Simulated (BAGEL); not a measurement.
# What HF and B3LYP cost for B2SiH6S

B2SiH6S (SMILES BBS[SiH3]) has 10 atoms, and is taken here as neutral and with spin multiplicity 1. A run at the B3LYP/6-31G* level (76 basis functions) finished in 9.9 s in BAGEL, on 1 thread of an Arm Neoverse V1. Every run below took under a minute.

Neighbour distances include: Si–S 2.16 Å, B–S 1.79 Å, B–B 1.63 Å, Si–H 1.45 to 1.46 Å. Single points, computed with BAGEL 1.2.2. Settings: 6-31G* (76 functions); density fitting with qzvpp-jkfit. Hardware for each run: 1 thread of an Arm Neoverse V1.

| Method | Energy (hartree) | HOMO–LUMO gap (eV) | Dipole (D) | Wall time |
| --- | --- | --- | --- | --- |
| HF | −739.28746 | 12.63 | 1.76 | 1.4 s |
| B3LYP | −740.98864 | 5.84 | 1.55 | 9.9 s |
| PBE0 | −740.59707 | 6.29 | 1.58 | 10 s |

No ratio to HF is drawn for B3LYP or PBE0, because of a very short run.

The B3LYP run was launched with `BAGEL_NUM_THREADS=1 BAGEL calc.json > calc.out`.

Times are wall-clock times, each measured once on a host shared with other jobs, which makes it rough. Results belong to these settings; their convergence is not shown here.
